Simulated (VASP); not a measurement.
# How long does r²SCAN take for LuTlO2?

The system is a crystal of composition LuTlO2. A run at the r²SCAN level (4 atoms, 6×6×6 k mesh) took 31 min in VASP, with 1 MPI rank on an AMD EPYC 7R43 (Zen 3).

Cell: 4 atoms, space group R-3m, edges of 6.797 Å, angles of 29°, 16.34 Å³ per atom. Single points with forces and stress, run with VASP 6.6.1. Settings: a 6×6×6 k mesh; no spin polarisation. Each run used 1 MPI rank on an AMD EPYC 7R43 (Zen 3).

| Method | Basis | Gap (eV) | Pressure (GPa) | Largest force (eV/Å) | Wall time | Notes |
| --- | --- | --- | --- | --- | --- | --- |
| PBEsol | PAW (Lu, O, Tl_d), 600 eV | 0.94 | −2.4 | 0.178 | 4.5 min |  |
| r²SCAN | PAW (Lu, O, Tl_d), 660 eV | 1.22 | −0.1 | 0.280 | 31 min | also fields on a grid |

No cost ratio is given, since the runs differ in settings. The time of r²SCAN includes a first step with PBE, which took 5.4 min.

Each step of the r²SCAN run was launched with `mpirun -np 1 vasp_std > vasp.out`.

Times are wall-clock times, each measured once on a host shared with other jobs, which makes it rough. Gaps are read on the k mesh, which can miss the band edges. Results belong to these settings; their convergence is not shown here.
